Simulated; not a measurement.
# RbAuCdS2: results and run times by method

The system is a crystal of composition RbAuCdS2. A run at the HSE06 level (20 atoms, 2×4×4 k mesh) needed 22 min, on 6 threads of an AMD EPYC 9R45 (Zen 5).

Cell: 20 atoms, space group Pcca, edges of 13.896, 5.677 and 7.028 Å, angles of 90°, 27.72 Å³ per atom. Single points with forces, stress, DOS, Bader charges, populations and fields on a grid, computed with an electronic-structure code. Settings: no spin polarisation. Each run used 6 threads of an AMD EPYC 9R45 (Zen 5).

| Method | Basis | k mesh | Gap (eV) | Pressure (GPa) | Largest force (eV/Å) | Wall time | Notes |
| --- | --- | --- | --- | --- | --- | --- | --- |
| r²SCAN | PAW (an earlier set), 500 eV | 2×6×4 | 2.43 | 0.0 | 0.006 | 69 s | also bands on a path |
| HSE06 | PAW (an earlier set), 420 eV | 2×4×4 | 3.07 | 0.3 | 0.106 | 22 min | also bands on a path |
| PBE0 | PAW (an earlier set), 420 eV | 2×4×4 | 3.77 | 0.3 | 0.108 | 4.0 min |  |

No ratio to r²SCAN is drawn for HSE06 or PBE0, since the runs differ in settings.

Starting cell: 20 atoms, space group Pcca, edges of 13.930, 5.757 and 6.742 Å, angles of 90°, 27.03 Å³ per atom. Relaxation of cell and atoms, run with an electronic-structure code. Settings: plane waves to 500 eV with PAW (an earlier set); a 2×6×4 k mesh; no spin polarisation. r²SCAN took 2.3 min on 6 threads of an AMD EPYC 9R45 (Zen 5). Result: relaxed volume 27.72 Å³/atom, gap 2.43 eV.

The HSE06 run was launched with `dft run input.yaml --threads 6 --pin off --max-ram 14336MiB --backend cpu --events-out ev --progress --plain --runs-dir out`.

Each time is the wall time of a single run on a shared host, where other jobs can slow it. The times of the program are those of a development build of December 2026. Gaps are read on the k mesh, which can miss the band edges. Results belong to these settings; their convergence is not shown here.
